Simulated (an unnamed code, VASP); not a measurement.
# Timings for HBr: r²SCAN

The system is a crystal of composition HBr. A relaxation of cell and atoms at the r²SCAN+rVV10 level (4 atoms, 6×6×6 k mesh) finished in 59 min in VASP, with 1 MPI rank on an Intel Xeon.

Starting cell: 4 atoms, space group Cmcm, edges of 6.112, 6.112 and 4.307 Å, angles of 90°, 90° and 138.8°, 26.49 Å³ per atom. Relaxation of cell and atoms, run with VASP 6.6.1. Settings: plane waves to 550 eV with PAW (Br, H); a 6×6×6 k mesh; no spin polarisation. r²SCAN+rVV10 took 59 min with 1 MPI rank on an Intel Xeon. Result: relaxed volume 25.03 Å³/atom, gap 4.78 eV.

The time of r²SCAN+rVV10 includes a first relaxation with PBE, which took 16 min.

Starting cell: 8 atoms, space group P1, edges of 6.223, 6.129 and 8.545 Å, angles of 90.2°, 89.4° and 139.2°, 26.60 Å³ per atom. Relaxation of cell and atoms, computed with the unnamed code. Settings: plane waves to 420 eV with PAW; a 4×4×2 k mesh; no spin polarisation; PBEsol. Result: relaxed volume 26.03 Å³/atom, gap 4.85 eV.

Each step of the r²SCAN+rVV10 run was launched with `mpirun -np 1 vasp_std > vasp.out`.

Times are wall-clock times, each measured once on a shared host, where other jobs can slow it. The unnamed code was a development build of December 2026. Gaps are read on the k mesh, which can miss the band edges. The results hold for the settings shown, and need not be converged.
